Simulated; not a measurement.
# What LDA and r²SCAN cost for Ti14Sn

The system is a supercell of composition Ti14Sn. A run at the r²SCAN level (15 atoms, 4×4×2 k mesh) finished in 14 s, on 8 threads of an Intel Xeon 6975P-C (Granite Rapids). Every run below took under a minute.

Cell: 15 atoms, edges of 5.879, 5.879 and 9.297 Å, angles of 90°, 90° and 120°, 18.55 Å³ per atom. Single points with forces, run with an electronic-structure code. Settings: a 4×4×2 k mesh; no spin polarisation. Hardware for each run: 8 threads of an Intel Xeon 6975P-C (Granite Rapids).

| Method | Basis | Gap (eV) | Largest force (eV/Å) | Wall time |
| --- | --- | --- | --- | --- |
| LDA | PAW (an earlier set), 420 eV | none | 0.124 | 5.5 s |
| PBEsol | PAW (an earlier set), 420 eV | none | 0.054 | 4.8 s |
| r²SCAN | PAW (an earlier set), 500 eV | none | 0.062 | 14 s |

No ratio to LDA is drawn for r²SCAN, since the runs differ in settings.

The r²SCAN run was launched with `dft run input.yaml --threads 8 --pin off --max-ram 19783MiB --backend cpu --events-out ev --progress --plain --runs-dir out`.

Times are wall-clock times, each measured once on a host shared with other jobs, which makes it rough. The times of the program are those of a development build of December 2026. The results hold for the settings shown, and need not be converged.
